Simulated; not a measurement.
# How long does r²SCAN take for C5H7GeNO?

C5H7GeNO (SMILES O=Cc1ccc[n]1[GeH3]) has 15 atoms, and is taken here as neutral and with spin multiplicity 1. A run at the r²SCAN-D4/def2-SVP level (165 basis functions) finished in 7.8 s, on 2 threads of an Arm Neoverse N1.

Neighbour distances include: Ge–N 1.87 Å, C–O 1.23 Å, C–N 1.34 to 1.38 Å, C–C 1.38 to 1.42 Å. Single points, computed with an electronic-structure code. Each run used 2 threads of an Arm Neoverse N1.

| Method | Basis | Energy (hartree) | HOMO–LUMO gap (eV) | Wall time | Notes |
| --- | --- | --- | --- | --- | --- |
| r²SCAN-D4 | def2-SVP (165 functions) | −2401.03608 | 3.76 | 7.8 s | no search from other starts |
| HF | STO-3G (60 functions) | −2370.42642 | – | 1.1 s |  |

No ratio is drawn from the two times, since the runs differ in settings.

The r²SCAN-D4/def2-SVP run was launched with `dft run input.yaml --threads 2 --pin off --max-ram 5220MiB --events-out events.jsonl --progress --plain --runs-dir runs`.

Times are wall-clock times, each measured once on a shared host, where other jobs can slow it. The program was a development build of December 2026, and later builds may differ in speed. Unless noted, its times include a search for a lower state from other starts. Results belong to these settings; their convergence is not shown here.
